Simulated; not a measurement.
# Timings for Si2NH5: PBE, CCSD(T) and more

Si2NH5 has 8 atoms, and is taken here as neutral and with spin multiplicity 1. A run at the CCSD(T)/def2-TZVPP level (185 basis functions) needed 28 s, on 2 threads of an Arm Neoverse V2. Every run below took under a minute.

Neighbour distances: Si–Si 2.19 Å, Si–N 2.06 Å, Si–H 1.49 to 1.50 Å, N–H 1.01 to 1.02 Å. Single points, run with an electronic-structure code. Settings: def2-TZVPP (185 functions). Hardware for each run: 2 threads of an Arm Neoverse V2.

| Method | Energy (hartree) | Correlation energy (hartree) | HOMO–LUMO gap (eV) | Wall time | Notes |
| --- | --- | --- | --- | --- | --- |
| PBE-D4 | −636.36029 | – | – | 1.7 s |  |
| r²SCAN-D4 | −636.63224 | – | – | 3.4 s |  |
| B3LYP-D4 | −636.77538 | – | – | 2.4 s |  |
| PBE0-D4 | −636.41455 | – | 4.09 | 2.3 s |  |
| ωB97M-V | −636.64375 | – | – | 8.0 s |  |
| CCSD(T) | −635.71628 | −0.52841 | – | 28 s | 11 frozen orbitals |

At the same numerical settings on the same kind of machine, r²SCAN-D4 took about 2.0 times as long as PBE-D4, ωB97M-V about 4.7 times and CCSD(T) about 16 times.

The CCSD(T) run was launched with `dft run in.yaml --threads 2 --pin off --events-out ev --progress --plain --max-ram 4352MiB`.

Each time is the wall time of a single run on a host shared with other jobs, which makes it rough. The times of the program are those of a development build of December 2026. Unless noted, its times include a search for a lower state from other starts. Results belong to these settings; their convergence is not shown here.
